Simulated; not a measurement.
# PtCd2O4 at 2 levels of theory: results, times and hardware

The system is a crystal of composition PtCd2O4. A relaxation of cell and atoms at the r²SCAN+rVV10 level (7 atoms, 6×6×4 k mesh) finished in 49 s, on 4 threads of an Arm Neoverse V1. Every run below took under five minutes.

Starting cell: 7 atoms, space group P-42m, edges of 4.698, 4.698 and 5.513 Å, angles of 90°, 17.38 Å³ per atom. Relaxation of cell and atoms, computed with an electronic-structure code. Settings: plane waves to 500 eV with PAW; a 6×6×4 k mesh; no spin polarisation. r²SCAN+rVV10 took 49 s on 4 threads of an Arm Neoverse V1. Result: relaxed volume 17.24 Å³/atom, no gap.

Starting cell: 7 atoms, space group P-42m, edges of 4.321, 4.321 and 4.502 Å, angles of 90°, 12.01 Å³ per atom. Relaxation of cell and atoms, computed with an electronic-structure code. Settings: plane waves to 420 eV with PAW; a 6×6×6 k mesh; no spin polarisation. PBEsol took 1.7 min on 4 threads of an Arm Neoverse V1. Result: relaxed volume 17.38 Å³/atom, no gap.

The r²SCAN+rVV10 run was launched with `dft run input.yaml --threads 4 --pin off --max-ram 4608MiB --backend cpu --events-out ev --progress --plain --runs-dir out`.

Each time is the wall time of a single run on a host shared with other jobs, which makes it rough. The times of the program are those of a development build of December 2026. Results belong to these settings; their convergence is not shown here.
